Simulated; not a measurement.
# What r²SCAN and CCSD(T) cost for CH6AsGaO

CH6AsGaO has 10 atoms, and is taken here as neutral and with spin multiplicity 1. A run at the CCSD(T)/def2-SVP level (122 basis functions) took 40 s, on 2 threads of an Intel Xeon at 2.5 GHz (Skylake/Cascade Lake). Every run below took under a minute.

Neighbour distances include: Ga–As 2.46 Å, Ga–O 2.20 Å, C–O 1.21 Å, As–H 1.53 Å. Single points, computed with an electronic-structure code. Each one ran with 2 threads of an Intel Xeon at 2.5 GHz (Skylake/Cascade Lake).
- PBE0 (def2-TZVPD, 239 functions; also forces): 22 s; energy −4277.03309 hartree, HOMO–LUMO gap 3.76 eV, dipole 4.98 D
- MP2 (def2-TZVPP, 242 functions; 20 frozen orbitals): 17 s; energy −4274.61391 hartree, correlation energy −0.91043 hartree
- CCSD(T) (def2-SVP, 122 functions; 20 frozen orbitals): 40 s; energy −4273.87178 hartree, correlation energy −0.83282 hartree

No ratio to PBE0/def2-TZVPD is drawn for MP2/def2-TZVPP or CCSD(T)/def2-SVP, since the runs differ in settings.

Another geometry was used too. Neighbour distances include: Ga–As 2.43 Å, Ga–O 1.96 Å, C–O 1.23 Å, As–H 1.51 Å. Single point, computed with an electronic-structure code. Settings: def2-SVP (122 functions); no search from other starts. r²SCAN-D4 took 3.6 s on 2 threads of an Intel Xeon at 2.5 GHz (Skylake/Cascade Lake). Result: energy −4276.94748 hartree.

The CCSD(T)/def2-SVP run was launched with `dft run input.yaml --threads 2 --pin off --max-ram 4350MiB --events-out events.jsonl --progress --plain --runs-dir runs`.

Each time is the wall time of a single run on a host shared with other jobs, which makes it rough. The times of the program are those of a development build of December 2026. Unless noted, its times include a search for a lower state from other starts. Results belong to these settings; their convergence is not shown here.
